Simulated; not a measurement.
# CH4AlBSn: results and run times by method

CH4AlBSn has 8 atoms, and is taken here as neutral and with spin multiplicity 1. A run at the CCSD(T)/def2-SVP level (92 basis functions) took 23 s, on 1 thread of an AMD EPYC (Zen 3).

Neighbour distances include: Al–Sn 2.86 Å, Sn–C 2.13 Å, B–Sn 2.33 Å, Al–B 2.17 Å. Single points, run with an electronic-structure code. Settings: core potential. Each run used 1 thread of an AMD EPYC (Zen 3).

| Method | Basis | Energy (hartree) | Correlation energy (hartree) | HOMO–LUMO gap (eV) | Dipole (D) | Wall time | Notes |
| --- | --- | --- | --- | --- | --- | --- | --- |
| PBE0 | def2-TZVPD (209 functions) | −521.88496 | – | 4.70 | 1.59 | 30 s | also forces |
| MP2 | def2-TZVPP (210 functions) | −520.79587 | −0.67651 | – | – | 36 s | 11 frozen orbitals |
| CCSD(T) | def2-SVP (92 functions) | −520.41075 | −0.45440 | – | – | 23 s | 11 frozen orbitals |

No ratio to PBE0/def2-TZVPD is drawn for MP2/def2-TZVPP or CCSD(T)/def2-SVP, since the runs differ in settings.

Another geometry was used too. Neighbour distances include: Al–Sn 2.77 Å, Sn–C 2.11 Å, B–Sn 2.53 Å, Al–B 2.27 Å. Single point, computed with an electronic-structure code. Settings: def2-SVP (92 functions); no search from other starts; core potential. r²SCAN-D4 took 7.2 s on 1 thread of an AMD EPYC (Zen 3). Result: energy −521.91590 hartree.

The CCSD(T)/def2-SVP run was launched with `dft run input.yaml --threads 1 --pin off --max-ram 2610MiB --events-out events.jsonl --progress --plain --runs-dir runs`.

Each time is the wall time of a single run on a shared host, where other jobs can slow it. The program was a development build of December 2026, and later builds may differ in speed. Unless noted, its times include a search for a lower state from other starts. Results belong to these settings; their convergence is not shown here.
